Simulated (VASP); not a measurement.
# What LDA and r²SCAN cost for ZnTl3

The system is a crystal of composition ZnTl3. A relaxation of cell and atoms at the r²SCAN level (4 atoms, 4×4×4 k mesh) took 5.2 min in VASP, with 1 MPI rank on an Intel Xeon.

Starting cell: 4 atoms, space group Pm-3m, edges of 4.830 Å, angles of 90°, 28.17 Å³ per atom. Relaxations of cell and atoms, computed with VASP 6.6.1. Settings: no spin polarisation.

| Method | Basis | k mesh | Relaxed volume (Å³/atom) | Gap (eV) | Wall time | Hardware |
| --- | --- | --- | --- | --- | --- | --- |
| LDA | PAW (Tl_d, Zn), 500 eV | 6×6×6 | 24.28 | none | 88 s | 1 MPI rank, Intel Xeon |
| PBEsol | PAW (Tl_d, Zn), 500 eV | 4×4×4 | 25.46 | none | 44 s | 1 MPI rank, Intel Xeon |
| r²SCAN | PAW (Tl_d, Zn), 550 eV | 4×4×4 | 26.72 | none | 5.2 min | 1 MPI rank, Intel Xeon |
| r²SCAN | PAW (Tl_d, Zn), 550 eV | 5×5×5 | 26.88 | none | 6.7 min | 1 MPI rank, AMD EPYC (Zen 5) |

No ratio to LDA is drawn for r²SCAN (4×4×4 mesh) or r²SCAN (5×5×5 mesh), since the runs differ in hardware or settings. The times of r²SCAN (4×4×4 mesh) and r²SCAN (5×5×5 mesh) include a first relaxation with PBE, which took 60 s and 60 s.

Each step of the r²SCAN (4×4×4 mesh) run was launched with `mpirun -np 1 vasp_std > vasp.out`.

Times are wall-clock times, each measured once on a host shared with other jobs, which makes it rough. The results hold for the settings shown, and need not be converged.
